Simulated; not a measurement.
# Timings for Mo17Se36: PBE and HSE06

The system is a supercell of composition Mo17Se36 with a charge of −2 per cell. A run at the HSE06 level (53 atoms, 1×1×1 shifted k mesh) took 53 s, on one NVIDIA H100 GPU and 2 threads of an AMD EPYC 7R13 (Zen 3), building on an earlier run.

Cell: 53 atoms, edges of 9.744, 9.744 and 12.743 Å, angles of 90°, 90° and 120°, 19.77 Å³ per atom. Single points with forces, populations and analysis of states, computed with an electronic-structure code. Settings: plane waves to 420 eV with PAW (an earlier set); no spin polarisation; started from an earlier run. Each one ran with one NVIDIA H100 GPU and 2 threads of an AMD EPYC 7R13 (Zen 3).

| Method | k mesh | Gap (eV) | Largest force (eV/Å) | Wall time |
| --- | --- | --- | --- | --- |
| PBE | 2×2×2 shifted | 0.03 | 0.337 | 22 s |
| HSE06 | 1×1×1 shifted | – | 0.616 | 53 s |

No ratio is drawn from the two times, since the runs differ in settings. At one k point in this cell, the results of HSE06 may be off.

Times are wall-clock times, each measured once on a host shared with other jobs, which makes it rough. Other jobs may have used the GPU too. The program was a development build of December 2026, and later builds may differ in speed. Gaps lie between the cell's highest filled and lowest empty level on the k mesh. The 1×1×1 mesh is coarse, and a denser one would cost more. The results hold for the settings shown, and need not be converged.
